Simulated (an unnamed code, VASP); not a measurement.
# SrICl at 2 levels of theory: results, times and hardware

The system is a crystal of composition SrICl. A relaxation of cell and atoms at the r²SCAN+rVV10 level (6 atoms, 6×6×2 k mesh) took 1.7 min in the unnamed code, on 2 threads of an Arm Neoverse V1.

Starting cell: 6 atoms, space group P6_3mc, edges of 4.561, 4.561 and 12.625 Å, angles of 90°, 90° and 120°, 37.90 Å³ per atom. Relaxation of cell and atoms, run with the unnamed code. Settings: plane waves to 500 eV with PAW; a 6×6×2 k mesh; no spin polarisation. r²SCAN+rVV10 took 1.7 min on 2 threads of an Arm Neoverse V1. Result: relaxed volume 37.27 Å³/atom, gap 4.71 eV.

The cell is the same as at the start above. Single point with forces and stress, run with VASP 6.6.1. Settings: plane waves to 500 eV with PAW (Cl, I, Sr_sv); a 6×6×2 k mesh; no spin polarisation; PBEsol. Result: gap 4.11 eV, pressure 0.1 GPa, largest force 0.022 eV/Å.

The r²SCAN+rVV10 run was launched with `dft run input.yaml --threads 2 --pin off --max-ram 2211MiB --backend cpu --events-out ev --progress --plain --runs-dir out`.

Times are wall-clock times, each measured once on a shared host, where other jobs can slow it. The times of the unnamed code are those of a development build of December 2026. Gaps are read on the k mesh, which can miss the band edges. Results belong to these settings; their convergence is not shown here.
